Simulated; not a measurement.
# BGeCl at 11 levels of theory: results, times and hardware

BGeCl has 3 atoms, and is taken here as neutral and with spin multiplicity 3, which need not be its ground state. A run at the CCSDT(Q)/cc-pVDZ level (59 basis functions) needed 1.7 min, on 1 thread of an AMD EPYC. Every run below took under five minutes.

Neighbour distances: B–Ge 1.95 Å, B–Cl 1.69 Å. Single points, computed with an electronic-structure code. Settings: cc-pVDZ (59 functions); unrestricted. Hardware for each run: 1 thread of an AMD EPYC.

| Method | Energy (hartree) | Correlation energy (hartree) | Dipole (D) | Wall time | Notes |
| --- | --- | --- | --- | --- | --- |
| PBE | −2561.44361 | – | – | 4.2 s |  |
| r²SCAN | −2561.92678 | – | 1.01 | 11 s | also forces |
| HF | −2559.49806 | – | – | 4.7 s |  |
| B3LYP | −2562.04442 | – | – | 5.5 s |  |
| BHLYP | −2561.95087 | – | – | 6.0 s |  |
| ωB97X-V | −2561.70395 | – | – | 16 s |  |
| B2PLYP | −2561.38991 | – | – | 7.5 s | 20 frozen orbitals |
| MP2 | −2559.75591 | −0.25785 | – | 4.8 s | 20 frozen orbitals |
| RPA@PBE | −2559.91996 | −0.45418 | – | 4.6 s | 20 frozen orbitals |
| CCSD(T) | −2559.79856 | −0.30050 | – | 25 s | 20 frozen orbitals; also forces |
| CCSDT(Q) | −2559.80080 | −0.30274 | – | 1.7 min | 20 frozen orbitals |

No ratio to PBE is drawn for the higher levels, because of different settings or searches for a lower state. CCSDT(Q) lies 2.24 millihartree below CCSD(T).

The CCSDT(Q) run was launched with `dft run in.yaml --threads 1 --pin off --events-out ev --progress --plain --max-ram 2393MiB`.

Times are wall-clock times, each measured once on a host shared with other jobs, which makes it rough. The times of the program are those of a development build of December 2026. Unless noted, its times include a search for a lower state from other starts. The results hold for the settings shown, and need not be converged.
